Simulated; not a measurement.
# Timings for Zr2Te4O11Br2: PBE and r²SCAN

The system is a periodic cell of composition Zr2Te4O11Br2. A run at the r²SCAN level (38 atoms, 4×3×3 k mesh) finished in 24 min, on 1 thread of an Arm Neoverse V1.

Cell: 38 atoms, space group P-1, edges of 7.965, 9.896 and 10.827 Å, angles of 113.1°, 107.4° and 98.4°, 18.80 Å³ per atom. Single points with forces, stress, populations and field gradients, computed with an electronic-structure code. Settings: a 4×3×3 k mesh; no spin polarisation. Each one ran with 1 thread of an Arm Neoverse V1.

| Method | Basis | Gap (eV) | Pressure (GPa) | Largest force (eV/Å) | Wall time | Notes |
| --- | --- | --- | --- | --- | --- | --- |
| PBE | PAW, 420 eV | 2.80 | −0.9 | 0.315 | 8.7 min | also fields on a grid |
| r²SCAN | PAW, 500 eV | 3.12 | −4.3 | 1.004 | 24 min |  |

No cost ratio is given, since the runs differ in settings.

The r²SCAN run was launched with `dft run input.yaml --threads 1 --pin off --max-ram 3072MiB --backend cpu --events-out ev --progress --plain --runs-dir out`.

Times are wall-clock times, each measured once on a shared host, where other jobs can slow it. The times of the program are those of a development build of December 2026. Gaps are read on the k mesh, which can miss the band edges. The results hold for the settings shown, and need not be converged.
